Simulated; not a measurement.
# How long does HSE06 take for LiLa35O54?

The system is a supercell of composition LiLa35O54 with a charge of −2 per cell. A run at the HSE06 level (90 atoms, 1×1×1 k mesh) finished in 14 min, on 8 threads of an Intel Xeon at 2.5 GHz (Skylake/Cascade Lake), building on an earlier run.

Cell: 90 atoms, edges of 11.822, 11.822 and 12.376 Å, angles of 90°, 90° and 120°, 16.64 Å³ per atom. Single points with forces, run with an electronic-structure code. Settings: a 1×1×1 k mesh; no spin polarisation. Hardware for each run: 8 threads of an Intel Xeon at 2.5 GHz (Skylake/Cascade Lake).

| Method | Basis | Gap (eV) | Largest force (eV/Å) | Wall time | Notes |
| --- | --- | --- | --- | --- | --- |
| PBE | PAW (an earlier set), 420 eV | 3.78 | 0.013 | 19 s | started from an earlier run |
| r²SCAN | PAW (an earlier set), 500 eV | 4.14 | 0.052 | 49 s |  |
| HSE06 | PAW (an earlier set), 420 eV | 5.21 | 0.198 | 14 min | started from an earlier run; also populations and analysis of states |

No ratio to PBE is drawn for r²SCAN or HSE06, since the runs differ in settings. The gap is 1.43 eV wider with HSE06 than with PBE.

The HSE06 run was launched with `dft run input.yaml --threads 8 --pin off --max-ram 19783MiB --backend cpu --events-out ev --progress --plain --runs-dir out`.

Each time is the wall time of a single run on a host shared with other jobs, which makes it rough. The times of the program are those of a development build of December 2026. Gaps lie between the cell's highest filled and lowest empty level on the k mesh. Results belong to these settings; their convergence is not shown here.
